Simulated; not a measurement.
# The cost of calculations on C3H9NSi3

C3H9NSi3 has 16 atoms, and is taken here as neutral and with spin multiplicity 1. A run at the CCSD(T)/def2-SVP level (155 basis functions) needed 24 s, on 4 threads of an Arm Neoverse V2. Every run below took under a minute.

Neighbour distances include: Si–Si 2.66 Å, Si–C 1.86 to 1.93 Å, C–N 1.16 Å, Si–H 1.49 Å. Single points, run with an electronic-structure code. Each run used 4 threads of an Arm Neoverse V2.

| Method | Basis | Energy (hartree) | Correlation energy (hartree) | Wall time | Notes |
| --- | --- | --- | --- | --- | --- |
| MP2 | def2-TZVPP (376 functions) | −1041.25011 | −1.04293 | 11 s | 19 frozen orbitals |
| CCSD(T) | def2-SVP (155 functions) | −1040.65663 | −0.95508 | 24 s | 19 frozen orbitals |

No ratio is drawn from the two times, since the runs differ in settings.

Another geometry was used too. Neighbour distances include: Si–Si 2.77 Å, Si–C 1.87 to 1.93 Å, C–N 1.15 Å, Si–H 1.46 to 1.47 Å. Single point, computed with an electronic-structure code. Settings: def2-SVP (155 functions); no search from other starts. r²SCAN-D4 took 1.8 s on 4 threads of an Arm Neoverse V2. Result: energy −1042.37773 hartree.

The CCSD(T)/def2-SVP run was launched with `dft run input.yaml --threads 4 --pin off --max-ram 7830MiB --events-out events.jsonl --progress --plain --runs-dir runs`.

Each time is the wall time of a single run on a host shared with other jobs, which makes it rough. The times of the program are those of a development build of December 2026. Unless noted, its times include a search for a lower state from other starts. The results hold for the settings shown, and need not be converged.
